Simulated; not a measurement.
# How long does r²SCAN take for Tl2S?

The system is a crystal of composition Tl2S. A relaxation of cell and atoms at the r²SCAN level (3 atoms, 6×6×6 k mesh) took 40 s, on 1 thread of a virtual AMD Turin (Zen 5).

Starting cell: 3 atoms, space group R-3m, edges of 6.712 Å, angles of 36°, 31.20 Å³ per atom. Relaxations of cell and atoms, computed with an electronic-structure code. Settings: a 6×6×6 k mesh; no spin polarisation.
- PBE (plane waves to 420 eV with PAW): 9.6 s on 1 thread of an Intel Xeon Platinum 8581C (Emerald Rapids); relaxed volume 32.96 Å³/atom, no gap
- r²SCAN (plane waves to 500 eV with PAW): 40 s on 1 thread of a virtual AMD Turin (Zen 5); relaxed volume 31.45 Å³/atom, no gap

No cost ratio is given, since the runs differ in hardware and settings.

The r²SCAN run was launched with `dft run input.yaml --threads 1 --pin off --max-ram 3072MiB --backend cpu --events-out ev --progress --plain --runs-dir out`.

Each time is the wall time of a single run on a shared host, where other jobs can slow it. The times of the program are those of a development build of December 2026. Results belong to these settings; their convergence is not shown here.
